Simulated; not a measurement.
# The cost of calculations on C5H3N3

C5H3N3 (SMILES N#Cc1ncccn1) has 11 atoms, and is taken here as neutral and with spin multiplicity 1. A run at the CCSD(T)/def2-SVP level (127 basis functions) finished in 36 s, on 2 threads of an Intel Xeon at 2.7 GHz. Every run below took under a minute.

Neighbour distances: C–N 1.16 to 1.34 Å, C–C 1.40 to 1.45 Å, C–H 1.09 to 1.10 Å. Single points, run with an electronic-structure code. Each run used 2 threads of an Intel Xeon at 2.7 GHz.
- MP2 (def2-TZVPP, 290 functions; 8 frozen orbitals): 23 s; energy −355.87744 hartree, correlation energy −1.33661 hartree
- CCSD(T) (def2-SVP, 127 functions; 8 frozen orbitals): 36 s; energy −355.31529 hartree, correlation energy −1.17626 hartree

No cost ratio is given, since the runs differ in settings.

Another geometry was used too. Neighbour distances: C–N 1.14 to 1.33 Å, C–C 1.39 to 1.43 Å, C–H 1.08 Å. Single point, computed with an electronic-structure code. Settings: def2-SVP (127 functions); no search from other starts. r²SCAN-D4 took 3.3 s on 2 threads of an Intel Xeon at 2.7 GHz. Result: energy −356.09044 hartree.

The CCSD(T)/def2-SVP run was launched with `dft run input.yaml --threads 2 --pin off --max-ram 4350MiB --events-out events.jsonl --progress --plain --runs-dir runs`.

Each time is the wall time of a single run on a shared host, where other jobs can slow it. The times of the program are those of a development build of December 2026. Unless noted, its times include a search for a lower state from other starts. The results hold for the settings shown, and need not be converged.
